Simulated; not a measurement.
# USiO4 at 2 levels of theory: results, times and hardware

The system is a crystal of composition USiO4. A run at the r²SCAN level (12 atoms, 7×7×7 k mesh) needed 8.1 min, on 1 thread of an Intel Xeon Platinum 8375C (Ice Lake). Every run below took under ten minutes.

Cell: 12 atoms, space group I4_1/amd, edges of 5.854 Å, angles of 106.6°, 106.6° and 115.3°, 12.77 Å³ per atom. Single points with forces, stress, populations and field gradients, run with an electronic-structure code. Settings: a 7×7×7 k mesh; spin-polarised. Hardware for each run: 1 thread of an Intel Xeon Platinum 8375C (Ice Lake).

| Method | Basis | Gap (eV) | Pressure (GPa) | Largest force (eV/Å) | Wall time | Notes |
| --- | --- | --- | --- | --- | --- | --- |
| PBE | PAW, 420 eV | 0.10 | 3.0 | 0.059 | 2.8 min | also fields on a grid |
| r²SCAN | PAW, 500 eV | 0.82 | −0.6 | 0.340 | 8.1 min |  |

No cost ratio is given, since the runs differ in settings.

The r²SCAN run was launched with `dft run input.yaml --threads 1 --pin off --max-ram 3072MiB --backend cpu --events-out ev --progress --plain --runs-dir out`.

Each time is the wall time of a single run on a shared host, where other jobs can slow it. The times of the program are those of a development build of December 2026. With spin, its times can include a search for a lower state. Gaps are read on the k mesh, which can miss the band edges. Some runs may not have reached the lowest state. Results belong to these settings; their convergence is not shown here.
